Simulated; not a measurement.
# The cost of calculations on C45H50O10

C45H50O10 has 105 atoms, and is taken here with a charge of −1 and with spin multiplicity 2. A run at the PBE0-D4/def2-SVP level (1020 basis functions) needed 22 s, on one NVIDIA H100 GPU and 11 threads of an AMD EPYC 7R13 (Zen 3). Every run below took under a minute.

Neighbour distances: C–O 1.37 to 1.41 Å, C–C 1.40 to 1.52 Å, C–H 1.10 to 1.12 Å. Single points, computed with an electronic-structure code. Settings: def2-SVP (1020 functions); unrestricted; no search from other starts; density fitting. Each one ran with one NVIDIA H100 GPU and 11 threads of an AMD EPYC 7R13 (Zen 3).
- BLYP-D4 (started from an earlier run): 13 s; energy −2494.54734 hartree
- PBE-D4 (started from an earlier run): 14 s; energy −2492.37308 hartree
- PBE0-D4: 22 s; energy −2492.52522 hartree

No ratio to PBE-D4 is drawn for PBE0-D4, since the runs differ in settings. The highest filled level lies above zero in at least one run, where the extra charge is then held only by the finite basis.

The PBE0-D4 run was launched with `dft run in.yaml --threads 11 --pin off --events-out ev --progress --plain --max-ram 174080MiB --backend cuda --devices 0, --max-vram 75GiB`.

Times are wall-clock times, each measured once on a shared host, where other jobs can slow it. The program was a development build of December 2026, and later builds may differ in speed. Results belong to these settings; their convergence is not shown here.
